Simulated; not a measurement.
# The cost of calculations on AlSiNH4ClF

AlSiNH4ClF (SMILES [F][AlH][NH][SiH2]Cl) has 9 atoms, and is taken here as neutral and with spin multiplicity 1. A run at the r²SCAN-D4/def2-SVP level (102 basis functions) finished in 1.9 s, on 2 threads of an Intel Xeon Platinum 8259CL (Cascade Lake). Every run below took under ten seconds.

Neighbour distances include: Si–Cl 2.00 Å, Al–F 1.64 Å, Si–N 1.74 Å, Al–N 1.80 Å. Single points, run with an electronic-structure code. Each one ran with 2 threads of an Intel Xeon Platinum 8259CL (Cascade Lake).
- r²SCAN-D4 (def2-SVP, 102 functions; no search from other starts): 1.9 s; energy −1148.71104 hartree
- HF (STO-3G, 41 functions): 0.26 s; energy −1133.45881 hartree

No cost ratio is given, since the runs differ in settings.

The r²SCAN-D4/def2-SVP run was launched with `dft run input.yaml --threads 2 --pin off --max-ram 4350MiB --events-out events.jsonl --progress --plain --runs-dir runs`.

Times are wall-clock times, each measured once on a host shared with other jobs, which makes it rough. The program was a development build of December 2026, and later builds may differ in speed. Unless noted, its times include a search for a lower state from other starts. The results hold for the settings shown, and need not be converged.
